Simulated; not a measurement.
The cost of calculations on SnGe5

SnGe5 has 6 atoms, and is taken here with a charge of +1 and with spin multiplicity 2. A run at the PBE0-D4/def2-SVP level (186 basis functions) took 61 s, on 4 threads of an Intel Xeon at 2.5 GHz.

Neighbour distances: Sn–Ge 2.68 Å, Ge–Ge 2.54 to 2.92 Å. Single points, run with an electronic-structure code. Settings: def2-SVP (186 functions); unrestricted; no search from other starts; core potential. Each run used 4 threads of an Intel Xeon at 2.5 GHz.

Method   Energy (hartree)  Wall time  Notes
PBE-D4   −10596.36895      22 s       started from an earlier run
PBE0-D4  −10596.60977      61 s

No cost ratio is given, since the runs differ in settings.

The PBE0-D4 run was launched with:
    dft run in.yaml --threads 4 --pin off --events-out ev --progress --plain --max-ram 4787MiB

Each time is the wall time of a single run on a shared host, where other jobs can slow it. The program was a development build of December 2026, and later builds may differ in speed. Results belong to these settings; their convergence is not shown here.
